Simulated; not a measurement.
The cost of calculations on C10H10RuS2

C10H10RuS2 has 23 atoms, and is taken here as neutral and with spin multiplicity 3, which need not be its ground state. A run at the MP2/def2-SVP level (257 basis functions) finished in 32 s, on 4 threads of an Arm Neoverse V1, building on an earlier run. Every run below took under a minute.

Neighbour distances include: Ru–C 2.20 to 2.50 Å, C–S 1.76 Å, C–C 1.43 to 1.45 Å, S–H 1.36 Å. Single points, run with an electronic-structure code. Settings: unrestricted; no search from other starts. Hardware for each run: 4 threads of an Arm Neoverse V1.

Method     Basis                     Energy (hartree)  Correlation energy (hartree)  Wall time  Notes
LDA        def2-SVP (257 functions)  −1271.36991       –                             8.0 s      core potential; started from an earlier run
PBE-D4     def2-SVP (257 functions)  −1277.02296       –                             15 s       core potential; started from an earlier run
r²SCAN-D4  def2-SVP (257 functions)  −1277.57603       –                             38 s       core potential; started from an earlier run
HF         STO-3G (105 functions)    −5563.94018       –                             5.5 s
BHLYP-D4   def2-SVP (257 functions)  −1277.43576       –                             37 s       core potential; started from an earlier run
PBE0-D4    def2-SVP (257 functions)  −1277.08396       –                             32 s       core potential; started from an earlier run
MP2        def2-SVP (257 functions)  −1275.06868       −2.00545                      32 s       20 frozen orbitals; core potential; started from an earlier run

No ratio to PBE-D4/def2-SVP is drawn for the higher levels, because of a start from an earlier run. ⟨S²⟩ of the unrestricted determinant reaches 2.30, against 2.00 for a pure spin state.

The MP2/def2-SVP run was launched with:
    dft run in.yaml --threads 4 --pin off --events-out ev --progress --plain --max-ram 6963MiB

Each time is the wall time of a single run on a host shared with other jobs, which makes it rough. The times of the program are those of a development build of December 2026. The results hold for the settings shown, and need not be converged.
